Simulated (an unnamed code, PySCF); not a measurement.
C2H5BrOSi at 7 levels of theory: results, times and hardware

C2H5BrOSi (SMILES O=CC[SiH2]Br) has 10 atoms, and is taken here as neutral and with spin multiplicity 1. A run at the CCSD(T)/def2-SVP level (117 basis functions) finished in 24 s in the unnamed code, on 2 threads of an Intel Xeon at 2.7 GHz.

Neighbour distances include: Si–Br 2.24 Å, Si–C 1.89 Å, C–O 1.20 Å, C–C 1.50 Å. NMR calculations, run with PySCF 2.14.0 (with in-house routines). Settings: pcSseg-2 (284 functions); density fitting.

Method  Mean C shielding (ppm)  Mean H shielding (ppm)  HOMO–LUMO gap (eV)
KT3     63.3                    26.19                   4.23
PBE     52.1                    25.81                   3.96
B3LYP   52.3                    26.25                   6.19
PBE0    57.9                    26.07                   6.70

On like hardware and at like settings, B3LYP took about as long as PBE. No ratio to PBE is drawn for PBE0, since the runs differ in hardware.

Another geometry was used too. Neighbour distances include: Si–Br 2.25 Å, Si–C 1.90 Å, C–O 1.21 Å, C–C 1.51 Å. Single points, run with the unnamed code. Each one ran with 2 threads of an Intel Xeon at 2.7 GHz.

Method   Basis                       Energy (hartree)  Correlation energy (hartree)  Wall time  Notes
MP2      def2-TZVPP (253 functions)  −3015.93123       −0.95480                      14 s       17 frozen orbitals
CCSD(T)  def2-SVP (117 functions)    −3015.21855       −0.84199                      24 s       17 frozen orbitals

No cost ratio is given, since the runs differ in settings.

Another geometry was used too. Neighbour distances include: Si–Br 2.21 Å, Si–C 1.91 Å, C–O 1.20 Å, C–C 1.48 Å. Single point, run with the unnamed code. Settings: def2-SVP (117 functions); no search from other starts. r²SCAN-D4 took 2.3 s on 2 threads of an Intel Xeon at 2.7 GHz. Result: energy −3017.48988 hartree.

The CCSD(T)/def2-SVP run was launched with:
    dft run input.yaml --threads 2 --pin off --max-ram 4350MiB --events-out events.jsonl --progress --plain --runs-dir runs

Times are wall-clock times, each measured once on a host shared with other jobs, which makes it rough. The times of the unnamed code are those of a development build of December 2026. Unless noted, its times include a search for a lower state from other starts. Results belong to these settings; their convergence is not shown here.
